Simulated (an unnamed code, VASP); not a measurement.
# How long does HSE06 take for Pb33Te32?

The system is a supercell of composition Pb33Te32. A run at the HSE06 level (65 atoms, 1×1×1 shifted k mesh) took 68 s in the unnamed code, on one NVIDIA GB200 GPU and 8 threads of an Arm Neoverse V2.

Cell: 65 atoms, edges of 12.880 Å, angles of 90°, 32.87 Å³ per atom. Single point with forces, populations and analysis of states, run with the unnamed code. Settings: plane waves to 420 eV with PAW; a 1×1×1 shifted k mesh; no spin polarisation; symmetry off. HSE06 took 68 s on one NVIDIA GB200 GPU and 8 threads of an Arm Neoverse V2. Result: largest force 0.139 eV/Å.

At one k point in this cell, the results of HSE06 may be off.

The cell is the same as above. Single point with forces and stress, run with VASP 6.6.1. Settings: plane waves to 400 eV with PAW (Pb_d, Te); a 1×1×1 shifted k mesh; no spin polarisation; symmetry off. PBEsol result: gap 0.70 eV, pressure 1.1 GPa, largest force 0.026 eV/Å.

The HSE06 run was launched with `dft run in.yaml --threads 8 --pin off --max-ram 118750MiB --runs-dir r --events-out ev --progress --plain --backend cuda --devices 0, --max-vram 170GiB`.

Times are wall-clock times, each measured once on a shared host, where other jobs can slow it. Other jobs may have used the GPU too. The times of the unnamed code are those of a development build of December 2026. Gaps lie between the cell's highest filled and lowest empty level on the k mesh. The results hold for the settings shown, and need not be converged.
